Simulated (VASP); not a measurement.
# AcSi3 at 3 levels of theory: results, times and hardware

The system is a crystal of composition AcSi3. A run at the HSE06 level (4 atoms, 6×6×6 k mesh) took 17 min in VASP, with 4 MPI ranks on an Intel Xeon Platinum 8559C (Emerald Rapids).

Cell: 4 atoms, space group Pm-3m, edges of 4.443 Å, angles of 90°, 21.92 Å³ per atom. Single points, run with VASP 6.6.1. Settings: no spin polarisation.

| Method | Basis | k mesh | Gap (eV) | Pressure (GPa) | Wall time | Hardware |
| --- | --- | --- | --- | --- | --- | --- |
| PBE | PAW (Ac, Si), 520 eV | 8×8×8 | none | 0.0 | 37 s | 1 MPI rank, Intel Xeon 6975P-C (Granite Rapids) |
| r²SCAN | PAW (Ac, Si), 800 eV | 8×8×8 | none | 0.8 | 5.2 min | 1 MPI rank, AMD EPYC (Zen 5) |
| HSE06 | PAW (Ac, Si), 400 eV | 6×6×6 | none | −0.5 | 17 min | 4 MPI ranks, Intel Xeon Platinum 8559C (Emerald Rapids) |

No ratio to PBE is drawn for r²SCAN or HSE06, since the runs differ in hardware and settings. The times of r²SCAN and HSE06 include a first step with PBE, which took 63 s and 7.6 s.

Each step of the HSE06 run was launched with `mpirun -np 4 vasp_std > vasp.out`.

Each time is the wall time of a single run on a host shared with other jobs, which makes it rough. Results belong to these settings; their convergence is not shown here.
